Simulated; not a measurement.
Timings for C2H5NSi: PBE, CCSD(T) and more

C2H5NSi has 9 atoms, and is taken here as neutral and with spin multiplicity 1. A run at the CCSD(T)/def2-TZVPP level (205 basis functions) needed 1.7 min, on 2 threads of an Arm Neoverse V1.

Neighbour distances include: Si–N 1.94 Å, Si–C 1.74 Å, C–N 1.27 Å, N–H 1.02 Å. Single points, run with an electronic-structure code. Settings: def2-TZVPP (205 functions). Each one ran with 2 threads of an Arm Neoverse V1.

Method     Energy (hartree)  Correlation energy (hartree)  HOMO–LUMO gap (eV)  Wall time  Notes
PBE-D4     −423.12636        –                             –                   2.8 s
r²SCAN-D4  −423.33045        –                             –                   6.5 s
B3LYP-D4   −423.47589        –                             –                   3.5 s
PBE0-D4    −423.15553        –                             3.39                3.8 s
ωB97M-V    −423.35591        –                             –                   12 s
CCSD(T)    −422.70985        −0.71767                      –                   1.7 min    8 frozen orbitals

At the same numerical settings on the same kind of machine, r²SCAN-D4 took about 2.3 times as long as PBE-D4, ωB97M-V about 4.1 times and CCSD(T) about 35 times.

The CCSD(T) run was launched with:
    dft run in.yaml --threads 2 --pin off --events-out ev --progress --plain --max-ram 4352MiB

Each time is the wall time of a single run on a host shared with other jobs, which makes it rough. The times of the program are those of a development build of December 2026. Unless noted, its times include a search for a lower state from other starts. The results hold for the settings shown, and need not be converged.
